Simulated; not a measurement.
# C36H20S9 at 3 levels of theory: results, times and hardware

C36H20S9 has 65 atoms, and is taken here with a charge of +1 and with spin multiplicity 2. A run at the PBE0-D4/def2-SVP level (766 basis functions) took 25 s, on one NVIDIA H100 GPU and 4 threads of an AMD EPYC 7R13 (Zen 3). Every run below took under a minute.

Neighbour distances: C–S 1.73 to 1.75 Å, C–C 1.38 to 1.45 Å, C–H 1.10 Å. Single points, computed with an electronic-structure code. Settings: def2-SVP (766 functions); unrestricted; no search from other starts; density fitting. Each one ran with one NVIDIA H100 GPU and 4 threads of an AMD EPYC 7R13 (Zen 3).

| Method | Energy (hartree) | Wall time | Notes |
| --- | --- | --- | --- |
| PBE-D4 | −4962.17650 | 9.0 s | started from an earlier run |
| PBE0-D4 | −4962.51238 | 25 s |  |
| r²SCAN0-D4 | −4964.06533 | 25 s | started from an earlier run |

No ratio to PBE-D4 is drawn for PBE0-D4 or r²SCAN0-D4, because of different settings or a start from an earlier run.

The PBE0-D4 run was launched with `dft run in.yaml --threads 4 --pin off --events-out ev --progress --plain --max-ram 46080MiB --backend cuda --devices 0, --max-vram 37GiB`.

Times are wall-clock times, each measured once on a host shared with other jobs, which makes it rough. Other jobs may have used the GPU too. The program was a development build of December 2026, and later builds may differ in speed. The results hold for the settings shown, and need not be converged.
